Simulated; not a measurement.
# B4P3: results and run times by method

B4P3 has 7 atoms, and is taken here with a charge of +1 and with spin multiplicity 1. A run at the PBE0-D4/def2-TZVP level (235 basis functions) finished in 1.4 s, on 4 threads of an AMD EPYC 9R45 (Zen 5), building on an earlier run. Every run below took under ten seconds.

Neighbour distances: B–P 1.76 to 2.28 Å, B–B 1.63 to 1.92 Å. Single points, run with an electronic-structure code. Settings: def2-TZVP (235 functions); no search from other starts; started from an earlier run. Each one ran with 4 threads of an AMD EPYC 9R45 (Zen 5).

| Method | Energy (hartree) | HOMO–LUMO gap (eV) | Wall time |
| --- | --- | --- | --- |
| PBE-D4 | −1122.57402 | 1.59 | 0.90 s |
| PBE0-D4 | −1122.65623 | 3.08 | 1.4 s |

No ratio is drawn from the two times, because of a start from an earlier run.

The PBE0-D4 run was launched with `dft run in.yaml --threads 4 --pin off --events-out ev --progress --plain --max-ram 4787MiB`.

Each time is the wall time of a single run on a host shared with other jobs, which makes it rough. The program was a development build of December 2026, and later builds may differ in speed. Results belong to these settings; their convergence is not shown here.
